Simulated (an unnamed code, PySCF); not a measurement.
# How long does CCSD(T) take for C2H8FNSi?

C2H8FNSi (SMILES CC(F)[SiH2]N) has 13 atoms, and is taken here as neutral and with spin multiplicity 1. A run at the CCSD(T)/def2-TZVPP level (278 basis functions) needed 4.6 min in the unnamed code, on 4 threads of an Arm Neoverse V1.

Neighbour distances include: Si–N 1.72 Å, Si–C 1.90 Å, C–F 1.40 Å, C–C 1.51 Å. Single points, computed with the unnamed code. Hardware for each run: 4 threads of an Arm Neoverse V1.

| Method | Basis | Energy (hartree) | Correlation energy (hartree) | HOMO–LUMO gap (eV) | Dipole (D) | Wall time | Notes |
| --- | --- | --- | --- | --- | --- | --- | --- |
| PBE-D4 | def2-TZVPP (278 functions) | −524.82425 | – | 5.41 | 2.77 | 3.0 s | also forces |
| r²SCAN-D4 | def2-TZVPP (278 functions) | −525.09831 | – | 6.22 | 2.85 | 6.0 s | also forces |
| B3LYP-D4 | def2-TZVPP (278 functions) | −525.29077 | – | 7.18 | 2.87 | 6.0 s | also forces |
| PBE0-D4 | def2-TZVPP (278 functions) | −524.87148 | – | 7.67 | – | 3.5 s |  |
| ωB97X-V | def2-TZVPP (278 functions) | −525.12870 | – | 12.02 | – | 9.0 s |  |
| B2PLYP | def2-TZVPP (278 functions) | −524.95094 | – | – | – | 6.5 s | 9 frozen orbitals |
| MP2 | def2-QZVPP (538 functions) | −524.37795 | −1.00888 | – | – | 31 s | 9 frozen orbitals |
| CCSD(T) | def2-TZVPP (278 functions) | −524.36770 | −1.01885 | – | – | 4.6 min | 9 frozen orbitals |

At the same numerical settings on the same kind of machine, r²SCAN-D4/def2-TZVPP took about 2.0 times as long as PBE-D4/def2-TZVPP, and B3LYP-D4/def2-TZVPP about 2.0 times. No ratio to PBE-D4/def2-TZVPP is drawn for the other higher levels, since the runs differ in settings.

Another geometry was used too. Neighbour distances include: Si–N 1.73 Å, Si–C 1.91 Å, C–F 1.40 Å, C–C 1.51 Å. NMR calculations, run with PySCF 2.14.0 (with in-house routines). Settings: pcSseg-2 (299 functions); density fitting. Each one ran with 1 thread of an Arm Neoverse V1.

| Method | Mean C shielding (ppm) | Mean H shielding (ppm) | HOMO–LUMO gap (eV) |
| --- | --- | --- | --- |
| PBE | 122.4 | 28.70 | 5.43 |
| B3LYP | 123.2 | 28.98 | 7.14 |

The CCSD(T)/def2-TZVPP run was launched with `dft run in.yaml --threads 4 --pin off --events-out ev --progress --plain --max-ram 10444MiB`.

Times are wall-clock times, each measured once on a host shared with other jobs, which makes it rough. The unnamed code was a development build of December 2026, and later builds may differ in speed. Unless noted, its times include a search for a lower state from other starts. The results hold for the settings shown, and need not be converged.
